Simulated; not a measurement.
# What r²SCAN and CCSD(T) cost for C6H4FN

C6H4FN (SMILES N#CC1C=CC(F)=C1) has 12 atoms, and is taken here as neutral and with spin multiplicity 1. A run at the CCSD(T)/def2-SVP level (132 basis functions) finished in 23 s, on 4 threads of an Arm Neoverse V1. Every run below took under a minute.

Neighbour distances: C–F 1.33 Å, C–N 1.16 Å, C–C 1.35 to 1.52 Å, C–H 1.09 to 1.11 Å. Single points, computed with an electronic-structure code. Each run used 4 threads of an Arm Neoverse V1.

| Method | Basis | Energy (hartree) | Correlation energy (hartree) | Wall time | Notes |
| --- | --- | --- | --- | --- | --- |
| MP2 | def2-TZVPP (304 functions) | −384.87713 | −1.36374 | 7.8 s | 8 frozen orbitals |
| CCSD(T) | def2-SVP (132 functions) | −384.25984 | −1.19050 | 23 s | 8 frozen orbitals |

No cost ratio is given, since the runs differ in settings.

Another geometry was used too. Neighbour distances: C–F 1.33 Å, C–N 1.14 Å, C–C 1.34 to 1.51 Å, C–H 1.07 to 1.10 Å. Single point, computed with an electronic-structure code. Settings: def2-SVP (132 functions); no search from other starts. r²SCAN-D4 took 1.7 s on 4 threads of an Arm Neoverse V1. Result: energy −385.07200 hartree.

The CCSD(T)/def2-SVP run was launched with `dft run input.yaml --threads 4 --pin off --max-ram 7830MiB --events-out events.jsonl --progress --plain --runs-dir runs`.

Each time is the wall time of a single run on a host shared with other jobs, which makes it rough. The program was a development build of December 2026, and later builds may differ in speed. Unless noted, its times include a search for a lower state from other starts. Results belong to these settings; their convergence is not shown here.
